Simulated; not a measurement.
# Timings for CHAlS2: HF and r²SCAN

CHAlS2 (SMILES [CH]1=[S]2[S][Al]12) has 5 atoms, and is taken here as neutral and with spin multiplicity 1. A run at the r²SCAN-D4/def2-SVP level (73 basis functions) took 3.6 s, on 1 thread of an Intel Xeon at 2.5 GHz (Skylake/Cascade Lake). Every run below took under ten seconds.

Neighbour distances include: S–S 2.03 Å, Al–S 2.34 to 2.68 Å, C–S 1.72 Å, Al–C 1.98 Å. Single points, computed with an electronic-structure code. Each run used 1 thread of an Intel Xeon at 2.5 GHz (Skylake/Cascade Lake).
- r²SCAN-D4 (def2-SVP, 73 functions; no search from other starts): 3.6 s; energy −1077.01394 hartree
- HF (STO-3G, 33 functions): 0.84 s; energy −1063.23302 hartree

No cost ratio is given, since the runs differ in settings.

The r²SCAN-D4/def2-SVP run was launched with `dft run input.yaml --threads 1 --pin off --max-ram 2610MiB --events-out events.jsonl --progress --plain --runs-dir runs`.

Each time is the wall time of a single run on a host shared with other jobs, which makes it rough. The times of the program are those of a development build of December 2026. Unless noted, its times include a search for a lower state from other starts. Results belong to these settings; their convergence is not shown here.
